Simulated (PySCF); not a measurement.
# How long does ωB97X take for TbOF?

TbOF has 3 atoms, and is taken here with a charge of +1 and with spin multiplicity 1. A run at the ωB97X level (58 basis functions) took 2.3 s in PySCF, on 2 threads of an Intel Xeon Platinum 8375C (Ice Lake), building on an earlier run. Every run below took under ten seconds.

Neighbour distances: Tb–F 1.91 Å, Tb–O 1.74 Å. Single points with forces, run with PySCF 2.14.0. Settings: Tb lcecp-2-SVP with ECP53, O def2-SVP, F def2-SVP (58 functions); density fitting; 7 f electrons in the core, outside the multiplicity; started from an earlier run. Each one ran with 2 threads of an Intel Xeon Platinum 8375C (Ice Lake).

| Method | Energy (hartree) | HOMO–LUMO gap (eV) | Wall time |
| --- | --- | --- | --- |
| M06-L | −218.09188 | 4.81 | 2.6 s |
| ωB97X | −218.04749 | 10.77 | 2.3 s |

No ratio is drawn from the two times, because of a start from an earlier run.

The ωB97X run was launched with `OMP_NUM_THREADS=2 python run.py`.

Each time is the wall time of a single run on a shared host, where other jobs can slow it. Results belong to these settings; their convergence is not shown here.
